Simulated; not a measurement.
Timings for LaNiBN: PBE and r²SCAN

The system is a crystal of composition LaNiBN. A run at the r²SCAN level (8 atoms, 8×8×4 k mesh) took 48 s, on 1 thread of an Arm Neoverse V1. Every run below took under a minute.

Cell: 8 atoms, space group P4/nmm, edges of 3.758, 3.758 and 7.422 Å, angles of 90°, 13.10 Å³ per atom. Single points with forces and stress, computed with an electronic-structure code. Settings: no spin polarisation. Each one ran with 1 thread of an Arm Neoverse V1.

Method  Basis        k mesh  Gap (eV)  Pressure (GPa)  Largest force (eV/Å)  Wall time
PBE     PAW, 420 eV  6×6×4   none      0.2             0.051                 12 s
r²SCAN  PAW, 500 eV  8×8×4   none      −1.7            0.095                 48 s

No ratio is drawn from the two times, since the runs differ in settings.

The r²SCAN run was launched with:
    dft run input.yaml --threads 1 --pin off --max-ram 2560MiB --backend cpu --events-out ev --progress --plain --runs-dir out

Each time is the wall time of a single run on a shared host, where other jobs can slow it. The program was a development build of December 2026, and later builds may differ in speed. Results belong to these settings; their convergence is not shown here.
